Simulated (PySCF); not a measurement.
C2H3NSm: results and run times by method

C2H3NSm has 7 atoms, and is taken here with a charge of +2 and with spin multiplicity 1. A run at the M06-L level (88 basis functions) finished in 6.0 s in PySCF, on 2 threads of an Intel Xeon Platinum 8488C (Sapphire Rapids), building on an earlier run.

Neighbour distances: Sm–N 2.46 Å, C–N 1.16 Å, C–C 1.44 Å, C–H 1.10 Å. Single points with forces, run with PySCF 2.14.0. Settings: Sm lcecp-0-SVP with ECP52, N def2-SVP, C def2-SVP, H def2-SVP (88 functions); density fitting; 6 f electrons in the core, outside the multiplicity; started from an earlier run. Hardware for each run: 2 threads of an Intel Xeon Platinum 8488C (Sapphire Rapids).

Method  Energy (hartree)  HOMO–LUMO gap (eV)  Wall time
M06-L   −160.97681        6.50                6.0 s
TPSS    −161.00914        5.85                6.1 s

No cost ratio is given, because of a start from an earlier run.

The M06-L run was launched with:
    OMP_NUM_THREADS=2 python run.py

Each time is the wall time of a single run on a host shared with other jobs, which makes it rough. The results hold for the settings shown, and need not be converged.
